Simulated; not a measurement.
# C2H9AsO2Si: results and run times by method

C2H9AsO2Si has 15 atoms, and is taken here with a charge of +1 and with spin multiplicity 2. A run at the CCSD(T)/def2-TZVPP level (340 basis functions) took 2.1 min, on one NVIDIA H100 GPU and 2 threads of an AMD EPYC 7R13 (Zen 3).

Neighbour distances include: Si–As 2.39 Å, As–O 1.80 Å, C–O 1.41 Å, Si–H 1.48 to 1.49 Å. Single points, run with an electronic-structure code. Settings: unrestricted. Each one ran with one NVIDIA H100 GPU and 2 threads of an AMD EPYC 7R13 (Zen 3).

| Method | Basis | Energy (hartree) | Correlation energy (hartree) | Wall time | Notes |
| --- | --- | --- | --- | --- | --- |
| PBE-D4 | def2-TZVPP (340 functions) | −2756.48475 | – | 11 s |  |
| r²SCAN-D4 | def2-TZVPP (340 functions) | −2757.07060 | – | 9.5 s |  |
| B3LYP-D4 | def2-TZVPP (340 functions) | −2757.31520 | – | 6.0 s |  |
| PBE0-D4 | def2-TZVPP (340 functions) | −2756.57755 | – | 4.9 s |  |
| ωB97M-V | def2-TZVPP (340 functions) | −2756.97411 | – | 10 s |  |
| B2PLYP | def2-TZVPP (340 functions) | −2756.55650 | – | 16 s | 18 frozen orbitals |
| MP2 | def2-QZVPP (657 functions) | −2755.24307 | −1.54294 | 15 s | 18 frozen orbitals |
| CCSD(T) | def2-TZVPP (340 functions) | −2754.92886 | −1.29454 | 2.1 min | 18 frozen orbitals |

No ratio to PBE-D4/def2-TZVPP is drawn for the higher levels, because of different settings or searches for a lower state.

The CCSD(T)/def2-TZVPP run was launched with `dft run in.yaml --threads 2 --pin off --events-out ev --progress --plain --max-ram 32768MiB --backend cuda --devices 0, --max-vram 18GiB`.

Times are wall-clock times, each measured once on a shared host, where other jobs can slow it. Other jobs may have used the GPU too. The times of the program are those of a development build of December 2026. Unless noted, its times include a search for a lower state from other starts. Results belong to these settings; their convergence is not shown here.
